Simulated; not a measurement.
# C5H6ClNO2 at 2 levels of theory: results, times and hardware

C5H6ClNO2 (SMILES COCc1cc(Cl)on1) has 15 atoms, and is taken here as neutral and with spin multiplicity 1. A run at the r²SCAN-D4/def2-SVP level (160 basis functions) finished in 2.8 s, on 4 threads of an Arm Neoverse V1. Every run below took under ten seconds.

Neighbour distances include: C–Cl 1.69 Å, N–O 1.35 Å, C–O 1.34 to 1.41 Å, C–N 1.31 Å. Single points, run with an electronic-structure code. Each run used 4 threads of an Arm Neoverse V1.

| Method | Basis | Energy (hartree) | Wall time | Notes |
| --- | --- | --- | --- | --- |
| r²SCAN-D4 | def2-SVP (160 functions) | −858.77610 | 2.8 s | no search from other starts |
| HF | STO-3G (55 functions) | −846.47537 | 0.26 s |  |

No cost ratio is given, since the runs differ in settings.

The r²SCAN-D4/def2-SVP run was launched with `dft run input.yaml --threads 4 --pin off --max-ram 7830MiB --events-out events.jsonl --progress --plain --runs-dir runs`.

Each time is the wall time of a single run on a host shared with other jobs, which makes it rough. The times of the program are those of a development build of December 2026. Unless noted, its times include a search for a lower state from other starts. The results hold for the settings shown, and need not be converged.
